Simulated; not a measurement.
# Timings for BSiNH: PBE, CCSD(T) and more

BSiNH has 4 atoms, and is taken here with a charge of +1 and with spin multiplicity 3, which need not be its ground state. A run at the CCSD(T)/def2-QZVPP level (214 basis functions) finished in 2.2 min, on 4 threads of an AMD EPYC 9R45 (Zen 5). Every run below took under five minutes.

Neighbour distances: Si–N 1.67 Å, B–Si 1.92 Å, Si–H 1.49 Å. Single points, run with an electronic-structure code. Settings: unrestricted.

| Method | Basis | Energy (hartree) | Correlation energy (hartree) | Wall time | Hardware | Notes |
| --- | --- | --- | --- | --- | --- | --- |
| BLYP | def2-QZVPP (214 functions) | −369.14638 | – | 45 s | 1 thread, Arm Neoverse V2 |  |
| PBE | def2-QZVPP (214 functions) | −368.89961 | – | 33 s | 1 thread, Arm Neoverse V2 |  |
| B97M-V | def2-QZVPP (214 functions) | −369.07342 | – | 3.5 min | 1 thread, Arm Neoverse V2 |  |
| r²SCAN | def2-QZVPP (214 functions) | −369.07920 | – | 1.7 min | 1 thread, Arm Neoverse V2 |  |
| HF | def2-QZVPP (214 functions) | −368.19762 | – | 54 s | 1 thread, Arm Neoverse V2 |  |
| B3LYP | def2-QZVPP (214 functions) | −369.17115 | – | 44 s | 1 thread, Arm Neoverse V2 |  |
| PBE0 | def2-QZVPP (214 functions) | −368.92149 | – | 49 s | 1 thread, Arm Neoverse V2 |  |
| ωB97M-V | def2-QZVPP (214 functions) | −369.08940 | – | 2.0 min | 1 thread, Arm Neoverse V2 |  |
| B2PLYP | def2-QZVPP (214 functions) | −368.95961 | – | 91 s | 1 thread, Arm Neoverse V2 | 7 frozen orbitals |
| RPA@PBE | cc-pVDZ (51 functions) | −368.56842 | −0.50594 | 10 s | 1 thread, Arm Neoverse V2 | 7 frozen orbitals |
| CCSD(T) | def2-TZVPP (118 functions) | −368.50949 | −0.32387 | 19 s | 1 × NVIDIA H100 + 2 threads, AMD EPYC 7R13 (Zen 3) | 7 frozen orbitals |
| CCSD(T) | def2-QZVPP (214 functions) | −368.54018 | −0.34255 | 2.2 min | 4 threads, AMD EPYC 9R45 (Zen 5) | 7 frozen orbitals |
| CCSDT(Q) | STO-3G (20 functions) | −364.00538 | −0.13774 | 9.5 s | 1 thread, Arm Neoverse V2 | 7 frozen orbitals |

No ratio to PBE/def2-QZVPP is drawn for the higher levels, because of different hardware or settings or searches for a lower state. ⟨S²⟩ of the unrestricted determinant reaches 2.88, against 2.00 for a pure spin state. The T1 diagnostic reaches 0.096, so coupled cluster is less dependable here than usual.

The CCSD(T)/def2-QZVPP run was launched with `dft run in.yaml --threads 4 --pin off --events-out ev --progress --plain --max-ram 9574MiB`.

Each time is the wall time of a single run on a host shared with other jobs, which makes it rough. Other jobs may have used the GPU too. The program was a development build of December 2026, and later builds may differ in speed. Unless noted, its times include a search for a lower state from other starts. Results belong to these settings; their convergence is not shown here.
